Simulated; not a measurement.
Timings for CH5AlMg: PBE, CCSD(T) and more

CH5AlMg has 8 atoms, and is taken here as neutral and with spin multiplicity 1. A run at the CCSD(T)/def2-TZVPP level (175 basis functions) needed 41 s, on 2 threads of an Arm Neoverse V1. Every run below took under a minute.

Neighbour distances include: Al–C 1.91 Å, Mg–C 2.09 Å, Al–H 1.59 Å, Mg–H 1.70 Å. Single points, computed with an electronic-structure code. Settings: def2-TZVPP (175 functions). Each one ran with 2 threads of an Arm Neoverse V1.

Method     Energy (hartree)  Correlation energy (hartree)  HOMO–LUMO gap (eV)  Wall time  Notes
PBE-D4     −483.28132        –                             –                   2.1 s
r²SCAN-D4  −483.52417        –                             –                   4.2 s
B3LYP-D4   −483.66871        –                             –                   2.3 s
PBE0-D4    −483.33308        –                             5.77                2.4 s
ωB97M-V    −483.54342        –                             –                   9.5 s
CCSD(T)    −482.81783        −0.52607                      –                   41 s       7 frozen orbitals

On like hardware and at like settings, r²SCAN-D4 took about 2.0 times as long as PBE-D4, ωB97M-V about 4.6 times and CCSD(T) about 20 times.

The CCSD(T) run was launched with:
    dft run in.yaml --threads 2 --pin off --events-out ev --progress --plain --max-ram 4352MiB

Times are wall-clock times, each measured once on a shared host, where other jobs can slow it. The times of the program are those of a development build of December 2026. Unless noted, its times include a search for a lower state from other starts. The results hold for the settings shown, and need not be converged.
